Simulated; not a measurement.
# How long does CCSD(T) take for Na6Au?

Na6Au has 7 atoms, and is taken here with a charge of +1 and with spin multiplicity 1. A run at the CCSD(T)/def2-SVP level (122 basis functions) finished in 88 s, on 4 threads of an Arm Neoverse N1, building on an earlier run.

Neighbour distances: Na–Au 2.75 to 3.01 Å, Na–Na 3.36 to 3.53 Å. Single points, run with an electronic-structure code. Settings: no search from other starts; core potential; started from an earlier run. Hardware for each run: 4 threads of an Arm Neoverse N1.

| Method | Basis | Energy (hartree) | Correlation energy (hartree) | HOMO–LUMO gap (eV) | Wall time | Notes |
| --- | --- | --- | --- | --- | --- | --- |
| BLYP-D4 | def2-TZVP (232 functions) | −1109.45431 | – | 0.73 | 9.5 s |  |
| PBE-D4 | def2-TZVP (232 functions) | −1108.80961 | – | 0.81 | 8.5 s | also forces |
| r²SCAN-D4 | def2-TZVP (232 functions) | −1109.31832 | – | 1.03 | 18 s |  |
| PBE0-D4 | def2-TZVP (232 functions) | −1108.83603 | – | 1.67 | 14 s |  |
| r²SCAN0-D4 | def2-TZVP (232 functions) | −1109.20991 | – | 1.83 | 22 s |  |
| ωB97M-V | def2-TZVP (232 functions) | −1109.24293 | – | 3.82 | 46 s |  |
| MP2 | def2-TZVP (232 functions) | −1107.36334 | −1.51110 | – | 12 s | 6 frozen orbitals |
| CCSD(T) | def2-SVP (122 functions) | −1105.95071 | −0.45537 | – | 88 s | 6 frozen orbitals |

No ratio to PBE-D4/def2-TZVP is drawn for the higher levels, since the runs differ in settings.

The CCSD(T)/def2-SVP run was launched with `dft run in.yaml --threads 4 --pin off --events-out ev --progress --plain --max-ram 4787MiB`.

Each time is the wall time of a single run on a host shared with other jobs, which makes it rough. The times of the program are those of a development build of December 2026. The results hold for the settings shown, and need not be converged.
